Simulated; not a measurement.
The cost of calculations on C4H10F4O2Ti

C4H10F4O2Ti has 21 atoms, and is taken here with a charge of +1 and with spin multiplicity 2. A run at the PBE-QIDH/def2-TZVP level (415 basis functions) took 57 s, on 6 threads of an Intel Xeon at 2.7 GHz, building on an earlier run. Every run below took under a minute.

Neighbour distances include: Ti–F 1.74 to 1.79 Å, Ti–O 2.31 Å, C–O 1.41 to 1.42 Å, C–C 1.52 Å. Single points, computed with an electronic-structure code. Settings: def2-TZVP (415 functions); unrestricted; no search from other starts. Each run used 6 threads of an Intel Xeon at 2.7 GHz.

Method    Energy (hartree)  Wall time  Notes
PBE-D4    −1557.02540       12 s       started from an earlier run
PBE0-D4   −1557.01597       38 s
PBE-QIDH  −1556.74763       57 s       15 frozen orbitals; started from an earlier run

No ratio to PBE-D4 is drawn for PBE0-D4 or PBE-QIDH, because of different settings or a start from an earlier run.

The PBE-QIDH run was launched with:
    dft run in.yaml --threads 6 --pin off --events-out ev --progress --plain --max-ram 7833MiB

Times are wall-clock times, each measured once on a shared host, where other jobs can slow it. The program was a development build of December 2026, and later builds may differ in speed. The results hold for the settings shown, and need not be converged.
